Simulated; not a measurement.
# Timings for Mg2O3: PBE and r²SCAN

The system is a crystal of composition Mg2O3. A run at the r²SCAN level (5 atoms, 12×12×6 k mesh) took 5.6 s, on 1 thread of an Intel Xeon 6975P-C (Granite Rapids). Every run below took under a minute.

Starting cell: 5 atoms, space group P-3m1, edges of 3.070, 3.070 and 6.255 Å, angles of 90°, 90° and 120°, 10.21 Å³ per atom. Relaxation of cell and atoms, run with an electronic-structure code. Settings: plane waves to 420 eV with PAW; a 12×12×6 k mesh; no spin polarisation. PBE took 18 s on 1 thread of an Intel Xeon 6975P-C (Granite Rapids). Result: relaxed volume 10.20 Å³/atom, gap 2.16 eV.

Another cell: 5 atoms, space group P-3m1, edges of 3.068, 3.068 and 6.254 Å, angles of 90°, 90° and 120°, 10.20 Å³ per atom. Single point with forces and stress, computed with an electronic-structure code. Settings: plane waves to 500 eV with PAW; a 12×12×6 k mesh; no spin polarisation. r²SCAN took 5.6 s on 1 thread of an Intel Xeon 6975P-C (Granite Rapids). Result: gap 2.86 eV, pressure −4.8 GPa, largest force 0.193 eV/Å.

The r²SCAN run was launched with `dft run input.yaml --threads 1 --pin off --max-ram 2560MiB --backend cpu --events-out ev --progress --plain --runs-dir out`.

Each time is the wall time of a single run on a host shared with other jobs, which makes it rough. The times of the program are those of a development build of December 2026. Gaps are read on the k mesh, which can miss the band edges. Results belong to these settings; their convergence is not shown here.
